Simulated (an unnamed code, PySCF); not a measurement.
# What CCSD(T) cost for C3H6Br

C3H6Br (SMILES C[C+](C)Br) has 10 atoms, and is taken here with a charge of +1 and with spin multiplicity 1. A run at the CCSD(T)/def2-SVP level (104 basis functions) needed 16 s in the unnamed code, on 1 thread of an Arm Neoverse V2.

Neighbour distances: C–Br 1.82 Å, C–C 1.47 Å, C–H 1.09 to 1.11 Å. Single points, computed with the unnamed code. Each one ran with 1 thread of an Arm Neoverse V2.

| Method | Basis | Energy (hartree) | Correlation energy (hartree) | HOMO–LUMO gap (eV) | Wall time | Notes |
| --- | --- | --- | --- | --- | --- | --- |
| PBE0 | def2-TZVPD (222 functions) | −2691.37134 | – | 5.24 | 12 s | also forces |
| MP2 | def2-TZVPP (225 functions) | −2690.03083 | −0.76649 | – | 7.5 s | 12 frozen orbitals |
| CCSD(T) | def2-SVP (104 functions) | −2689.51511 | −0.69905 | – | 16 s | 12 frozen orbitals |

No ratio to PBE0/def2-TZVPD is drawn for MP2/def2-TZVPP or CCSD(T)/def2-SVP, since the runs differ in settings.

Another geometry was used too. Neighbour distances: C–Br 1.80 Å, C–C 1.46 Å, C–H 1.10 to 1.11 Å. Single points, run with PySCF 2.14.0 (with in-house routines). Settings: density fitting. Each run used 1 thread of an Arm Neoverse V2.

| Method | Basis | Energy (hartree) | HOMO–LUMO gap (eV) |
| --- | --- | --- | --- |
| OPBE | def2-SVP (104 functions) | −2692.08609 | 3.10 |
| ωB97X-D3(BJ) | def2-TZVP (177 functions) | −2691.79560 | 9.94 |

Another geometry was used too. Neighbour distances: C–Br 1.85 Å, C–C 1.45 Å, C–H 1.09 to 1.10 Å. Single point, computed with the unnamed code. Settings: def2-SVP (104 functions); no search from other starts. r²SCAN-D4 took 2.7 s on 1 thread of an Arm Neoverse V2. Result: energy −2691.29074 hartree.

The CCSD(T)/def2-SVP run was launched with `dft run input.yaml --threads 1 --pin off --max-ram 2610MiB --events-out events.jsonl --progress --plain --runs-dir runs`.

Times are wall-clock times, each measured once on a shared host, where other jobs can slow it. The times of the unnamed code are those of a development build of December 2026. Unless noted, its times include a search for a lower state from other starts. Results belong to these settings; their convergence is not shown here.
